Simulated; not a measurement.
# How long does PBE0 take for CH5B2ClOS?

CH5B2ClOS has 11 atoms, and is taken here as neutral and with spin multiplicity 1. A geometry optimisation at the PBE0-D4/def2-SVP level (117 basis functions) needed 59 s, on 2 threads of an Intel Xeon Platinum 8488C (Sapphire Rapids). Every run below took under five minutes.

Neighbour distances at the start include: B–Cl 1.84 Å, B–S 1.95 Å, C–O 1.34 Å, B–C 1.58 Å. Geometry optimisations, computed with an electronic-structure code.

| Method | Basis | Energy (hartree) | Dipole (D) | Wall time | Hardware |
| --- | --- | --- | --- | --- | --- |
| PBE-D4 | 6-31G (72 functions) | −1023.76176 | 2.04 | 65 s | 1 thread, Arm Neoverse V2 |
| PBE0-D4 | def2-SVP (117 functions) | −1023.58905 | 1.78 | 59 s | 2 threads, Intel Xeon Platinum 8488C (Sapphire Rapids) |

No cost ratio is given, since the runs differ in hardware and settings.

The PBE0-D4/def2-SVP run was launched with `dft run input.yaml --threads 2 --pin off --max-ram 3072MiB --backend cpu --events-out ev --progress --plain --runs-dir out`.

Times are wall-clock times, each measured once on a shared host, where other jobs can slow it. The program was a development build of December 2026, and later builds may differ in speed. Unless noted, its times include a search for a lower state from other starts. Results belong to these settings; their convergence is not shown here.
